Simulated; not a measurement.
# Timings for LiAlSi2H3: HF and r²SCAN

LiAlSi2H3 has 7 atoms, and is taken here as neutral and with spin multiplicity 2. A run at the r²SCAN-D4/def2-SVP level (78 basis functions) needed 11 s, on 1 thread of an Arm Neoverse V1. Every run below took under a minute.

Neighbour distances include: Si–Si 2.28 Å, Al–Si 2.45 Å, Li–Si 2.71 to 2.72 Å, Li–Al 2.81 Å. Single points, run with an electronic-structure code. Settings: unrestricted. Each run used 1 thread of an Arm Neoverse V1.

| Method | Basis | Energy (hartree) | Wall time | Notes |
| --- | --- | --- | --- | --- |
| r²SCAN-D4 | def2-SVP (78 functions) | −830.23118 | 11 s | no search from other starts |
| HF | STO-3G (35 functions) | −819.15793 | 2.1 s |  |

No ratio is drawn from the two times, since the runs differ in settings. ⟨S²⟩ of the unrestricted determinant reaches 1.78, against 0.75 for a pure spin state.

The r²SCAN-D4/def2-SVP run was launched with `dft run input.yaml --threads 1 --pin off --max-ram 2610MiB --events-out events.jsonl --progress --plain --runs-dir runs`.

Each time is the wall time of a single run on a shared host, where other jobs can slow it. The program was a development build of December 2026, and later builds may differ in speed. Unless noted, its times include a search for a lower state from other starts. Results belong to these settings; their convergence is not shown here.
